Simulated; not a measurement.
Timings for C2H5NSi: PBE, CCSD(T) and more

C2H5NSi has 9 atoms, and is taken here as neutral and with spin multiplicity 1. A run at the CCSD(T)/def2-TZVPP level (205 basis functions) took 57 s, on 2 threads of an Arm Neoverse V2. Every run below took under a minute.

Neighbour distances include: Si–N 1.87 Å, Si–C 1.94 Å, C–N 1.26 to 1.45 Å, Si–H 1.52 Å. Single points, run with an electronic-structure code. Settings: def2-TZVPP (205 functions). Each one ran with 2 threads of an Arm Neoverse V2.

Method     Energy (hartree)  Correlation energy (hartree)  HOMO–LUMO gap (eV)  Wall time  Notes
PBE-D4     −423.12908        –                             –                   1.9 s
r²SCAN-D4  −423.33221        –                             –                   4.0 s
B3LYP-D4   −423.47568        –                             –                   2.3 s
PBE0-D4    −423.16051        –                             4.08                2.6 s
ωB97M-V    −423.35790        –                             –                   8.0 s
CCSD(T)    −422.70794        −0.71430                      –                   57 s       8 frozen orbitals

On like hardware and at like settings, r²SCAN-D4 took about 2.1 times as long as PBE-D4, ωB97M-V about 4.3 times and CCSD(T) about 31 times.

The CCSD(T) run was launched with:
    dft run in.yaml --threads 2 --pin off --events-out ev --progress --plain --max-ram 4352MiB

Times are wall-clock times, each measured once on a host shared with other jobs, which makes it rough. The program was a development build of December 2026, and later builds may differ in speed. Unless noted, its times include a search for a lower state from other starts. The results hold for the settings shown, and need not be converged.
